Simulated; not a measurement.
# Sr2Te2 at 8 levels of theory: results, times and hardware

Sr2Te2 has 4 atoms, and is taken here as neutral and with spin multiplicity 1. A run at the CCSD(T)/def2-TZVPP level (180 basis functions) finished in 88 s, on 4 threads of an Intel Xeon at 2.6 GHz, building on an earlier run. Every run below took under five minutes.

Neighbour distances: Sr–Te 3.05 Å, Sr–Sr 3.81 Å. Single points, computed with an electronic-structure code. Settings: no search from other starts; core potential; started from an earlier run. Hardware for each run: 4 threads of an Intel Xeon at 2.6 GHz.

| Method | Basis | Energy (hartree) | Correlation energy (hartree) | HOMO–LUMO gap (eV) | Wall time | Notes |
| --- | --- | --- | --- | --- | --- | --- |
| LDA | def2-TZVP (166 functions) | −596.70968 | – | 1.89 | 1.1 s |  |
| PBE-D4 | def2-TZVP (166 functions) | −597.67111 | – | 1.85 | 2.0 s | also forces |
| r²SCAN-D4 | def2-TZVP (166 functions) | −597.92445 | – | 2.40 | 2.9 s |  |
| PBE0-D4 | def2-TZVP (166 functions) | −597.69882 | – | 3.15 | 3.0 s |  |
| ωB97M-V | def2-TZVP (166 functions) | −597.49923 | – | 5.76 | 8.0 s |  |
| MP2 | def2-TZVP (166 functions) | −596.18715 | −1.24627 | – | 2.4 s | 8 frozen orbitals |
| RPA@PBE | def2-TZVP (166 functions) | −596.52829 | −1.63436 | – | 4.1 s | 8 frozen orbitals |
| CCSD(T) | def2-TZVPP (180 functions) | −596.27609 | −1.33437 | – | 88 s | 8 frozen orbitals |

No ratio to PBE-D4/def2-TZVP is drawn for the higher levels, since the runs differ in settings.

The CCSD(T)/def2-TZVPP run was launched with `dft run in.yaml --threads 4 --pin off --events-out ev --progress --plain --max-ram 4787MiB`.

Times are wall-clock times, each measured once on a host shared with other jobs, which makes it rough. The times of the program are those of a development build of December 2026. The results hold for the settings shown, and need not be converged.
